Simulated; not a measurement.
# How long does BHLYP take for AlBNH4O2F?

AlBNH4O2F has 10 atoms, and is taken here with a charge of +1 and with spin multiplicity 2. A run at the BHLYP-D3(BJ)/def2-mTZVP level (139 basis functions) needed 1.9 s, on 4 threads of an Intel Xeon Platinum 8581C (Emerald Rapids).

Neighbour distances include: Al–O 1.69 Å, Al–N 1.80 Å, B–F 1.35 Å, B–O 1.36 Å. Single points with forces, computed with an electronic-structure code. Settings: unrestricted. Each one ran with 4 threads of an Intel Xeon Platinum 8581C (Emerald Rapids).
- RPBE-D4 (aug-pcseg-2, 372 functions): 27 s; energy −574.75119 hartree
- BHLYP-D3(BJ) (def2-mTZVP, 139 functions; no search from other starts): 1.9 s; energy −574.59587 hartree

No ratio is drawn from the two times, since the runs differ in settings.

The BHLYP-D3(BJ)/def2-mTZVP run was launched with `dft run in.yaml --threads 4 --pin off --events-out ev --progress --plain --max-ram 10444MiB`.

Each time is the wall time of a single run on a shared host, where other jobs can slow it. The times of the program are those of a development build of December 2026. Unless noted, its times include a search for a lower state from other starts. The results hold for the settings shown, and need not be converged.
